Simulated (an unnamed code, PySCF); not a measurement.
# Timings for ZnSnH4SO: LDA, CCSD(T) and more

ZnSnH4SO (SMILES [OH][SnH]([SH])[ZnH]) has 8 atoms, and is taken here as neutral and with spin multiplicity 1. A run at the CCSD(T)/def2-TZVPP level (243 basis functions) took 4.2 min in the unnamed code, on 4 threads of an Arm Neoverse V1.

Neighbour distances include: Zn–Sn 2.59 Å, Sn–S 2.42 Å, Sn–O 1.98 Å, Sn–H 1.71 Å. Single points, computed with the unnamed code. Settings: core potential. Hardware for each run: 4 threads of an Arm Neoverse V1.

| Method | Basis | Energy (hartree) | Correlation energy (hartree) | HOMO–LUMO gap (eV) | Dipole (D) | Wall time | Notes |
| --- | --- | --- | --- | --- | --- | --- | --- |
| LDA | def2-TZVPP (243 functions) | −2464.44532 | – | 3.64 | – | 1.4 s |  |
| revPBE-D4 | def2-TZVPP (243 functions) | −2469.45476 | – | 3.74 | – | 2.3 s |  |
| B97M-V | def2-TZVPP (243 functions) | −2469.13111 | – | 4.09 | – | 9.5 s |  |
| r²SCAN-D4 | def2-TZVPP (243 functions) | −2469.61261 | – | 4.21 | 1.46 | 5.5 s | also forces |
| HSE06-D4 | def2-TZVPP (243 functions) | −2469.13506 | – | 4.85 | – | 4.4 s |  |
| PBE0-D4 | def2-TZVPP (243 functions) | −2469.14960 | – | 5.60 | – | 4.1 s |  |
| r²SCANh-D4 | def2-TZVPP (243 functions) | −2469.57797 | – | 4.90 | – | 6.5 s |  |
| B2PLYP | def2-TZVPP (243 functions) | −2468.94044 | – | – | – | 7.0 s | 19 frozen orbitals |
| MP2 | def2-QZVPP (429 functions) | −2467.56662 | −1.54429 | – | – | 20 s | 19 frozen orbitals |
| RPA@PBE | def2-TZVPP (243 functions) | −2467.66960 | −1.79458 | – | – | 6.5 s | 19 frozen orbitals |
| CCSD(T) | def2-TZVPP (243 functions) | −2467.23839 | −1.27440 | – | – | 4.2 min | 19 frozen orbitals |

With matching settings and hardware, B2PLYP/def2-TZVPP took about 4.8 times as long as LDA/def2-TZVPP, RPA@PBE/def2-TZVPP about 4.5 times and CCSD(T)/def2-TZVPP about 170 times. No ratio to LDA/def2-TZVPP is drawn for r²SCAN-D4/def2-TZVPP or MP2/def2-QZVPP, since the runs differ in settings.

Another geometry was used too. Neighbour distances include: Zn–Sn 2.62 Å, Sn–S 2.44 Å, Sn–O 2.00 Å, Sn–H 1.74 Å. Single points, computed with PySCF 2.14.0. Hardware for each run: 1 thread of an Intel Xeon at 2.7 GHz.

| Method | Basis | Energy (hartree) | HOMO–LUMO gap (eV) | Dipole (D) | Notes |
| --- | --- | --- | --- | --- | --- |
| TPSS | 3-21G (88 functions) | −8242.44564 | 3.34 | 2.08 | also forces |
| HF | 3-21G (88 functions) | −8237.60231 | 10.03 | 2.77 | also forces |
| B3LYP | 3-21G (88 functions) | −8242.84590 | 4.60 | 2.09 | also forces |
| B2PLYP | def2-SVP (109 functions) | −2468.28188 | – | – | 15 frozen orbitals; core potential |

The CCSD(T)/def2-TZVPP run was launched with `dft run in.yaml --threads 4 --pin off --events-out ev --progress --plain --max-ram 10444MiB`.

Times are wall-clock times, each measured once on a host shared with other jobs, which makes it rough. The times of the unnamed code are those of a development build of December 2026. Unless noted, its times include a search for a lower state from other starts. The results hold for the settings shown, and need not be converged.
